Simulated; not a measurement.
# How long does HSE06 take for Ga5Al3O12?

The system is a periodic cell of composition Ga5Al3O12. A run at the HSE06 level (120 atoms, 1×1×1 shifted k mesh) needed 62 s, on one NVIDIA GB300 GPU and 8 threads of an Arm Neoverse V2. Every run below took under five minutes.

Cell: 120 atoms, space group Pc, edges of 12.085, 8.953 and 11.486 Å, angles of 90°, 103.8° and 90°, 10.06 Å³ per atom. Single point with forces, populations and analysis of states, run with an electronic-structure code. Settings: plane waves to 420 eV with PAW; a 1×1×1 shifted k mesh; no spin polarisation; symmetry off. HSE06 took 62 s on one NVIDIA GB300 GPU and 8 threads of an Arm Neoverse V2. Result: gap 5.62 eV, largest force 0.160 eV/Å.

Starting cell: 120 atoms, space group P1, edges of 12.101, 8.996 and 11.488 Å, angles of 90°, 103.8° and 90°, 10.12 Å³ per atom. Relaxation of the atoms and part of the cell, computed with an electronic-structure code. Further output: populations. Settings: plane waves to 420 eV with PAW; a 1×1×1 shifted k mesh; no spin polarisation; symmetry off. PBEsol took 16 s on one NVIDIA GB300 GPU and 8 threads of an Arm Neoverse V2. Result: relaxed volume 10.06 Å³/atom, gap 3.71 eV.

The HSE06 run was launched with `dft run in.yaml --threads 8 --pin off --max-ram 118750MiB --runs-dir r --events-out ev --progress --plain --backend cuda --devices 0,`.

Each time is the wall time of a single run on a host shared with other jobs, which makes it rough. Other jobs may have used the GPU too. The times of the program are those of a development build of December 2026. Gaps are read on the k mesh, which can miss the band edges. The 1×1×1 mesh is coarse, and a denser one would cost more. Results belong to these settings; their convergence is not shown here.
